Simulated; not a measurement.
# Timings for CH9AlBPSi: LDA, CCSD(T) and more

CH9AlBPSi has 14 atoms, and is taken here as neutral and with spin multiplicity 1. A run at the CCSD(T)/def2-TZVPP level (314 basis functions) finished in 17 min, on 4 threads of an Arm Neoverse V1.

Neighbour distances include: Si–C 1.86 Å, B–P 1.93 Å, Al–C 2.04 Å, Al–B 2.37 Å. Single points, computed with an electronic-structure code. Hardware for each run: 4 threads of an Arm Neoverse V1.

| Method | Basis | Energy (hartree) | Correlation energy (hartree) | HOMO–LUMO gap (eV) | Dipole (D) | Wall time | Notes |
| --- | --- | --- | --- | --- | --- | --- | --- |
| LDA | def2-TZVPP (314 functions) | −937.49000 | – | 3.87 | – | 2.2 s |  |
| revPBE-D4 | def2-TZVPP (314 functions) | −941.52058 | – | 4.00 | – | 3.5 s |  |
| B97M-V | def2-TZVPP (314 functions) | −941.48697 | – | 4.47 | – | 17 s |  |
| r²SCAN-D4 | def2-TZVPP (314 functions) | −941.56287 | – | 4.39 | 0.52 | 8.5 s | also forces |
| HSE06-D4 | def2-TZVPP (314 functions) | −941.21189 | – | 5.07 | – | 6.0 s |  |
| PBE0-D4 | def2-TZVPP (314 functions) | −941.23759 | – | 5.83 | – | 6.0 s |  |
| ωB97X-V | def2-TZVPP (314 functions) | −941.52906 | – | 10.04 | – | 14 s |  |
| B2PLYP | def2-TZVPP (314 functions) | −941.24369 | – | – | – | 10 s | 17 frozen orbitals |
| MP2 | def2-QZVPP (594 functions) | −940.14540 | −0.70175 | – | – | 44 s | 17 frozen orbitals |
| RPA@PBE | def2-TZVPP (314 functions) | −940.57023 | −1.22592 | – | – | 9.0 s | 17 frozen orbitals |
| CCSD(T) | def2-TZVPP (314 functions) | −940.17557 | −0.76106 | – | – | 17 min | 17 frozen orbitals |

With matching settings and hardware, B2PLYP/def2-TZVPP took about 4.5 times as long as LDA/def2-TZVPP, RPA@PBE/def2-TZVPP about 4.1 times and CCSD(T)/def2-TZVPP about 450 times. No ratio to LDA/def2-TZVPP is drawn for r²SCAN-D4/def2-TZVPP or MP2/def2-QZVPP, since the runs differ in settings.

The CCSD(T)/def2-TZVPP run was launched with `dft run in.yaml --threads 4 --pin off --events-out ev --progress --plain --max-ram 10444MiB`.

Each time is the wall time of a single run on a shared host, where other jobs can slow it. The times of the program are those of a development build of December 2026. Unless noted, its times include a search for a lower state from other starts. The results hold for the settings shown, and need not be converged.
